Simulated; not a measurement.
CH3OS at 2 levels of theory: results, times and hardware

CH3OS (SMILES OC[S-]) has 6 atoms, and is taken here with a charge of −1 and with spin multiplicity 3, which need not be its ground state. A run at the PBE0/def2-TZVPD level (150 basis functions) finished in 55 s, on 1 thread of an Intel Xeon at 2.5 GHz (Skylake/Cascade Lake).

Neighbour distances: C–S 1.81 Å, C–O 1.45 Å, O–H 0.97 Å, C–H 1.11 Å. Single point, run with an electronic-structure code. Settings: def2-TZVPD (150 functions); unrestricted. PBE0 took 55 s on 1 thread of an Intel Xeon at 2.5 GHz (Skylake/Cascade Lake). Result: energy −513.02689 hartree.

Another geometry was used too. Neighbour distances: C–S 1.78 Å, C–O 1.43 Å, O–H 0.97 Å, C–H 1.10 Å. Single point, computed with an electronic-structure code. Settings: def2-SVPD (94 functions); unrestricted; no search from other starts. r²SCAN-D4 took 7.8 s on 1 thread of an Intel Xeon at 2.5 GHz (Skylake/Cascade Lake). Result: energy −512.93047 hartree.

The PBE0/def2-TZVPD run was launched with:
    dft run input.yaml --threads 1 --pin off --max-ram 2610MiB --events-out events.jsonl --progress --plain --runs-dir runs

Times are wall-clock times, each measured once on a host shared with other jobs, which makes it rough. The program was a development build of December 2026, and later builds may differ in speed. Unless noted, its times include a search for a lower state from other starts. Results belong to these settings; their convergence is not shown here.
